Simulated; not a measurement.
# What PBE and r²SCAN cost for RbTlS

The system is a crystal of composition RbTlS. A run at the r²SCAN level (6 atoms, 6×6×4 k mesh) needed 24 s, on 1 thread of an Intel Xeon Platinum 8259CL (Cascade Lake). Every run below took under five minutes.

Cell: 6 atoms, space group P6_3mc, edges of 4.443, 4.443 and 12.803 Å, angles of 90°, 90° and 120°, 36.48 Å³ per atom. Single points with forces and stress, computed with an electronic-structure code. Settings: a 6×6×4 k mesh; no spin polarisation. Hardware for each run: 1 thread of an Intel Xeon Platinum 8259CL (Cascade Lake).
- PBE (plane waves to 420 eV with PAW; also bands on a path, DOS, Bader charges, populations and fields on a grid): 2.1 min; gap 1.50 eV, pressure 0.0 GPa, largest force 0.002 eV/Å
- r²SCAN (plane waves to 500 eV with PAW): 24 s; gap 1.79 eV, pressure −0.8 GPa, largest force 0.061 eV/Å

No cost ratio is given, since the runs differ in settings.

The r²SCAN run was launched with `dft run input.yaml --threads 1 --pin off --max-ram 2560MiB --backend cpu --events-out ev --progress --plain --runs-dir out`.

Times are wall-clock times, each measured once on a host shared with other jobs, which makes it rough. The program was a development build of December 2026, and later builds may differ in speed. Gaps are read on the k mesh, which can miss the band edges. Results belong to these settings; their convergence is not shown here.
